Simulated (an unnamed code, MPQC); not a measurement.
# The cost of calculations on C2HNa

C2HNa has 4 atoms, and is taken here with a charge of +1 and with spin multiplicity 2. A run at the PBE0/def2-TZVPD level (118 basis functions) took 39 s in the unnamed code, on 1 thread of an AMD EPYC (Zen 3).

Neighbour distances: Na–C 2.21 Å, C–C 1.23 Å, C–H 1.08 Å. Single point, run with the unnamed code. Settings: def2-TZVPD (118 functions); unrestricted. PBE0 took 39 s on 1 thread of an AMD EPYC (Zen 3). Result: energy −238.54667 hartree.

Another geometry was used too. Neighbour distances: Na–C 2.21 Å, C–C 1.22 Å, C–H 1.07 Å. Single point, run with MPQC 2.3.1. Settings: pcseg-2 (93 functions); unrestricted; started from an earlier run. HF took 28 s on 1 thread of an Arm Neoverse V2. Result: energy −237.83155 hartree.

⟨S²⟩ of the unrestricted determinant reaches 1.22, against 0.75 for a pure spin state.

The PBE0/def2-TZVPD run was launched with `dft run input.yaml --threads 1 --pin off --max-ram 2610MiB --events-out events.jsonl --progress --plain --runs-dir runs`.

Each time is the wall time of a single run on a shared host, where other jobs can slow it. The times of the unnamed code are those of a development build of December 2026. Unless noted, its times include a search for a lower state from other starts. The results hold for the settings shown, and need not be converged.
